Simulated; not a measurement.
# How long does CCSD(T) take for C2H7Si?

C2H7Si has 10 atoms, and is taken here with a charge of +1 and with spin multiplicity 1. A run at the CCSD(T)/def2-TZVPP level (202 basis functions) finished in 3.0 min, on 2 threads of an Intel Xeon 6975P-C (Granite Rapids). Every run below took under five minutes.

Neighbour distances: C–C 1.31 Å, Si–H 1.41 to 1.53 Å, C–H 1.05 to 1.15 Å. No bond of normal length joins C2H4 and SiH3, which come within 2.36 Å. The geometry need not be a minimum. Single points with forces, run with an electronic-structure code. Settings: def2-TZVPP (202 functions). Each one ran with 2 threads of an Intel Xeon 6975P-C (Granite Rapids).
- PBE-D4: 1.4 s; energy −369.35002 hartree
- r²SCAN-D4: 2.3 s; energy −369.53626 hartree
- PBE0-D4: 2.4 s; energy −369.39406 hartree, HOMO–LUMO gap 8.45 eV
- ωB97M-V: 5.5 s; energy −369.53869 hartree
- CCSD(T) (7 frozen orbitals): 3.0 min; energy −368.98967 hartree, correlation energy −0.51144 hartree

With matching settings and hardware, r²SCAN-D4 took about 1.7 times as long as PBE-D4, ωB97M-V about 4.1 times and CCSD(T) about 130 times.

The CCSD(T) run was launched with `dft run in.yaml --threads 2 --pin off --events-out ev --progress --plain --max-ram 3481MiB`.

Each time is the wall time of a single run on a host shared with other jobs, which makes it rough. The program was a development build of December 2026, and later builds may differ in speed. Unless noted, its times include a search for a lower state from other starts. Results belong to these settings; their convergence is not shown here.
